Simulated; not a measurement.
# What PBE and CCSDT(Q) cost for CRu

CRu has 2 atoms, and is taken here with a charge of +1 and with spin multiplicity 2. A run at the CCSDT(Q)/def2-TZVPP level (87 basis functions) needed 2.2 min, on one NVIDIA H100 GPU and 2 threads of an AMD EPYC 7R13 (Zen 3). Every run below took under five minutes.

Neighbour distances: Ru–C 1.61 Å. Single points, computed with an electronic-structure code. Settings: def2-TZVPP (87 functions); core potential.

| Method | Energy (hartree) | Correlation energy (hartree) | Wall time | Hardware | Notes |
| --- | --- | --- | --- | --- | --- |
| PBE | −132.59251 | – | 5.5 s | 1 thread, AMD EPYC 7R13 (Zen 3) | unrestricted |
| r²SCAN | −132.62484 | – | 7.0 s | 1 thread, AMD EPYC 7R13 (Zen 3) | unrestricted |
| HF | −131.63253 | – | 5.5 s | 1 thread, AMD EPYC 7R13 (Zen 3) | unrestricted |
| HSE06 | −132.54351 | – | 2.5 s | 1 thread, AMD EPYC 7R13 (Zen 3) | unrestricted |
| PBE0 | −132.54566 | – | 2.2 s | 1 thread, AMD EPYC 7R13 (Zen 3) | unrestricted |
| ωB97M-V | −132.50942 | – | 6.5 s | 1 thread, AMD EPYC 7R13 (Zen 3) | unrestricted |
| B2PLYP | −132.41299 | – | 3.9 s | 1 thread, AMD EPYC 7R13 (Zen 3) | 5 frozen orbitals; unrestricted |
| RPA@PBE | −132.19935 | −0.61144 | 7.5 s | 1 thread, AMD EPYC 7R13 (Zen 3) | 5 frozen orbitals; unrestricted |
| CCSD(T) | −132.05108 | −0.44630 | 12 s | 1 × NVIDIA H100 + 2 threads, AMD EPYC 7R13 (Zen 3) | 5 frozen orbitals; restricted open-shell |
| CCSDT(Q) | −132.05379 | −0.44901 | 2.2 min | 1 × NVIDIA H100 + 2 threads, AMD EPYC 7R13 (Zen 3) | 5 frozen orbitals; restricted open-shell |

No ratio to PBE is drawn for the higher levels, because of different hardware or settings or searches for a lower state. ⟨S²⟩ of the unrestricted determinant reaches 1.75, against 0.75 for a pure spin state. CCSDT(Q) lies 2.71 millihartree below CCSD(T).

Another geometry was used too. Neighbour distances: Ru–C 1.58 Å. Single points, run with an electronic-structure code. Settings: def2-SVP (45 functions); core potential. Each one ran with 1 thread of an Arm Neoverse V2.

| Method | Energy (hartree) | Correlation energy (hartree) | Wall time | Notes |
| --- | --- | --- | --- | --- |
| PBE | −132.51872 | – | 3.0 s | unrestricted |
| MP2 | −132.06099 | −0.53046 | 1.1 s | no frozen orbitals; restricted open-shell |

No cost ratio is given, since the runs differ in settings.

The CCSDT(Q)/def2-TZVPP run was launched with `dft run in.yaml --threads 2 --pin off --events-out ev --progress --plain --max-ram 16896MiB --backend cuda --devices 0, --max-vram 18GiB`.

Times are wall-clock times, each measured once on a shared host, where other jobs can slow it. Other jobs may have used the GPU too. The times of the program are those of a development build of December 2026. Unless noted, its times include a search for a lower state from other starts. Results belong to these settings; their convergence is not shown here.
